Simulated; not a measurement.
# Timings for Ru2PdB4: PBE and r²SCAN

The system is a crystal of composition Ru2PdB4. A run at the r²SCAN level (7 atoms, 10×10×10 k mesh) took 30 s, on 1 thread of an Intel Xeon Platinum 8375C (Ice Lake). Every run below took under five minutes.

Cell: 7 atoms, space group I4/mmm, edges of 4.461 Å, angles of 112.6°, 112.6° and 103.4°, 9.68 Å³ per atom. Single points with forces and stress, computed with an electronic-structure code. Settings: a 10×10×10 k mesh; no spin polarisation. Hardware for each run: 1 thread of an Intel Xeon Platinum 8375C (Ice Lake).

| Method | Basis | Gap (eV) | Pressure (GPa) | Largest force (eV/Å) | Wall time | Notes |
| --- | --- | --- | --- | --- | --- | --- |
| PBE | PAW, 420 eV | none | 0.0 | 0.002 | 87 s | also bands on a path, DOS, Bader charges, populations and fields on a grid |
| r²SCAN | PAW, 500 eV | none | −3.6 | 0.046 | 30 s |  |

No cost ratio is given, since the runs differ in settings.

The r²SCAN run was launched with `dft run input.yaml --threads 1 --pin off --max-ram 2560MiB --backend cpu --events-out ev --progress --plain --runs-dir out`.

Times are wall-clock times, each measured once on a shared host, where other jobs can slow it. The program was a development build of December 2026, and later builds may differ in speed. The results hold for the settings shown, and need not be converged.
